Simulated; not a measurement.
# Timings for CRu: PBE, CCSDT(Q) and more

CRu has 2 atoms, and is taken here as neutral and with spin multiplicity 3, which need not be its ground state. A run at the CCSDT(Q)/def2-TZVPP level (87 basis functions) took 93 s, on one NVIDIA H100 GPU and 2 threads of an AMD EPYC 7R13 (Zen 3).

Neighbour distances: Ru–C 1.61 Å. Single points, computed with an electronic-structure code. Settings: core potential.

| Method | Basis | Energy (hartree) | Correlation energy (hartree) | Dipole (D) | Wall time | Hardware | Notes |
| --- | --- | --- | --- | --- | --- | --- | --- |
| PBE | def2-TZVPP (87 functions) | −132.87674 | – | – | 8.5 s | 1 thread, AMD EPYC 7R13 (Zen 3) | unrestricted |
| r²SCAN | def2-TZVPP (87 functions) | −132.90855 | – | 2.07 | 6.5 s | 1 thread, AMD EPYC 7R13 (Zen 3) | unrestricted; also forces |
| HF | def2-TZVPP (87 functions) | −131.87093 | – | – | 6.5 s | 1 thread, AMD EPYC 7R13 (Zen 3) | unrestricted |
| B3LYP | def2-TZVPP (87 functions) | −132.92128 | – | – | 1.7 s | 1 thread, AMD EPYC 7R13 (Zen 3) | unrestricted |
| CAM-B3LYP | def2-TZVPP (87 functions) | −132.80632 | – | – | 2.0 s | 1 thread, AMD EPYC 7R13 (Zen 3) | unrestricted |
| HSE06 | def2-SVP (45 functions) | −132.74879 | – | – | 2.2 s | 1 thread, Arm Neoverse V1 | unrestricted |
| B2PLYP | def2-TZVPP (87 functions) | −132.68588 | – | – | 4.1 s | 1 thread, AMD EPYC 7R13 (Zen 3) | 5 frozen orbitals; unrestricted |
| RPA@PBE | def2-TZVPP (87 functions) | −132.47807 | −0.65389 | – | 9.5 s | 1 thread, AMD EPYC 7R13 (Zen 3) | 5 frozen orbitals; unrestricted |
| CCSD(T) | def2-SVP (45 functions) | −132.14883 | −0.35474 | – | 2.6 s | 1 thread, Arm Neoverse V1 | 5 frozen orbitals; unrestricted; no search from other starts |
| CCSDT(Q) | def2-TZVPP (87 functions) | −132.31881 | −0.47740 | – | 93 s | 1 × NVIDIA H100 + 2 threads, AMD EPYC 7R13 (Zen 3) | 5 frozen orbitals; restricted open-shell |

No ratio to PBE/def2-TZVPP is drawn for the higher levels, because of different hardware or settings or searches for a lower state. ⟨S²⟩ of the unrestricted determinant reaches 2.89, against 2.00 for a pure spin state. The T1 diagnostic reaches 0.099, so coupled cluster is less dependable here than usual.

The CCSDT(Q)/def2-TZVPP run was launched with `dft run in.yaml --threads 2 --pin off --events-out ev --progress --plain --max-ram 16896MiB --backend cuda --devices 0, --max-vram 18GiB`.

Times are wall-clock times, each measured once on a shared host, where other jobs can slow it. Other jobs may have used the GPU too. The times of the program are those of a development build of December 2026. Unless noted, its times include a search for a lower state from other starts. The results hold for the settings shown, and need not be converged.
